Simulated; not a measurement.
# CH6O2SiZn: results and run times by method

CH6O2SiZn has 11 atoms, and is taken here with a charge of +1 and with spin multiplicity 2. A run at the CCSD(T)/def2-TZVPP level (283 basis functions) took 35 s, on one NVIDIA H100 GPU and 2 threads of an AMD EPYC 7R13 (Zen 3). Every run below took under a minute.

Neighbour distances include: Zn–O 1.75 to 1.76 Å, Si–O 1.62 Å, C–O 1.40 Å, Si–H 1.49 Å. Single points, computed with an electronic-structure code. Settings: unrestricted. Hardware for each run: one NVIDIA H100 GPU and 2 threads of an AMD EPYC 7R13 (Zen 3).

| Method | Basis | Energy (hartree) | Correlation energy (hartree) | Wall time | Notes |
| --- | --- | --- | --- | --- | --- |
| PBE-D4 | def2-TZVPP (283 functions) | −2260.23103 | – | 8.5 s |  |
| r²SCAN-D4 | def2-TZVPP (283 functions) | −2260.72123 | – | 9.5 s |  |
| B3LYP-D4 | def2-TZVPP (283 functions) | −2260.93635 | – | 10 s |  |
| PBE0-D4 | def2-TZVPP (283 functions) | −2260.26366 | – | 7.5 s |  |
| ωB97M-V | def2-TZVPP (283 functions) | −2260.63883 | – | 10 s |  |
| B2PLYP | def2-TZVPP (283 functions) | −2260.29935 | – | 7.0 s | 17 frozen orbitals |
| MP2 | def2-QZVPP (521 functions) | −2259.02996 | −1.30301 | 16 s | 17 frozen orbitals |
| CCSD(T) | def2-TZVPP (283 functions) | −2258.91931 | −1.25569 | 35 s | 17 frozen orbitals |

No ratio to PBE-D4/def2-TZVPP is drawn for the higher levels, because of different settings or searches for a lower state.

The CCSD(T)/def2-TZVPP run was launched with `dft run in.yaml --threads 2 --pin off --events-out ev --progress --plain --max-ram 22528MiB --backend cuda --devices 0, --max-vram 18GiB`.

Times are wall-clock times, each measured once on a host shared with other jobs, which makes it rough. Other jobs may have used the GPU too. The times of the program are those of a development build of December 2026. Unless noted, its times include a search for a lower state from other starts. The results hold for the settings shown, and need not be converged.
